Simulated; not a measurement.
# The cost of calculations on In26P28

The system is a supercell of composition In26P28 with a charge of +2 per cell. A run at the HSE06 level (54 atoms, 1×1×1 shifted k mesh) took 40 s, on one NVIDIA H100 GPU and 2 threads of an AMD EPYC 7R13 (Zen 3), building on an earlier run. Every run below took under a minute.

Cell: 54 atoms, edges of 12.533 Å, angles of 60°, 25.78 Å³ per atom. Single points with forces, computed with an electronic-structure code. Settings: no spin polarisation. Hardware for each run: one NVIDIA H100 GPU and 2 threads of an AMD EPYC 7R13 (Zen 3).
- PBE (plane waves to 420 eV with PAW (an earlier set); 2×2×2 shifted mesh; started from an earlier run; also populations and analysis of states): 13 s; gap 0.58 eV, largest force 0.036 eV/Å
- r²SCAN (plane waves to 500 eV with PAW (an earlier set); 2×2×2 shifted mesh): 11 s; gap 0.79 eV, largest force 0.067 eV/Å
- HSE06 (plane waves to 420 eV with PAW (an earlier set); 1×1×1 shifted mesh; started from an earlier run; also populations and analysis of states): 40 s; largest force 0.296 eV/Å

No ratio to PBE is drawn for r²SCAN or HSE06, since the runs differ in settings. At one k point in this cell, the results of HSE06 may be off.

Times are wall-clock times, each measured once on a shared host, where other jobs can slow it. Other jobs may have used the GPU too. The times of the program are those of a development build of December 2026. Gaps lie between the cell's highest filled and lowest empty level on the k mesh. The results hold for the settings shown, and need not be converged.
